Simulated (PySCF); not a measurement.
# How long does PBE0 take for C2F3O?

C2F3O (SMILES O=[C]C(F)(F)F) has 6 atoms, and is taken here as neutral and with spin multiplicity 2. A run at the PBE0-D3(BJ)/def2-TZVP level (186 basis functions) took 11 s in PySCF, on 1 thread of an Arm Neoverse V2. Every run below took under a minute.

Neighbour distances: C–F 1.32 Å, C–O 1.17 Å, C–C 1.55 Å. Single points, run with PySCF 2.14.0 (with in-house routines). Settings: def2-TZVP (186 functions); unrestricted; density fitting. Each one ran with 1 thread of an Arm Neoverse V2.
- HF: 5.7 s; energy −449.05714 hartree, dipole 0.86 D
- B97-2: 11 s; energy −450.94647 hartree, dipole 0.45 D
- CAM-B3LYP-D3(BJ): 13 s; energy −450.97190 hartree, dipole 0.46 D
- PBE0-D3(BJ): 11 s; energy −450.64628 hartree, dipole 0.46 D

At the same numerical settings on the same kind of machine, PBE0-D3(BJ) took about 1.9 times as long as HF.

Each time is the wall time of a single run on a host shared with other jobs, which makes it rough. The results hold for the settings shown, and need not be converged.
